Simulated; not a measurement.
# The cost of calculations on Hf2ZrTe6

The system is a crystal of composition Hf2ZrTe6. A run at the r²SCAN level (9 atoms, 12×12×2 k mesh) took 78 s, on 4 threads of an Intel Xeon 6975P-C (Granite Rapids). Every run below took under five minutes.

Cell: 9 atoms, space group P-3m1, edges of 3.975, 3.975 and 21.469 Å, angles of 90°, 90° and 120°, 32.64 Å³ per atom. Single points with forces and stress, run with an electronic-structure code. Settings: no spin polarisation. Hardware for each run: 4 threads of an Intel Xeon 6975P-C (Granite Rapids).

| Method | Basis | k mesh | Gap (eV) | Pressure (GPa) | Largest force (eV/Å) | Wall time | Notes |
| --- | --- | --- | --- | --- | --- | --- | --- |
| PBE | PAW, 420 eV | 6×6×1 | none | 0.0 | 0.010 | 1.6 s |  |
| PBEsol | PAW, 420 eV | 12×12×2 | none | −2.6 | 0.235 | 48 s | also bands on a path, DOS, Bader charges, populations and fields on a grid |
| r²SCAN | PAW, 500 eV | 12×12×2 | none | −0.3 | 0.207 | 78 s | also bands on a path, DOS, Bader charges, populations and fields on a grid |

No ratio to PBE is drawn for r²SCAN, since the runs differ in settings.

The r²SCAN run was launched with `dft run input.yaml --threads 4 --pin off --max-ram 8192MiB --backend cpu --events-out ev --progress --plain --runs-dir out`.

Times are wall-clock times, each measured once on a host shared with other jobs, which makes it rough. The program was a development build of December 2026, and later builds may differ in speed. Results belong to these settings; their convergence is not shown here.
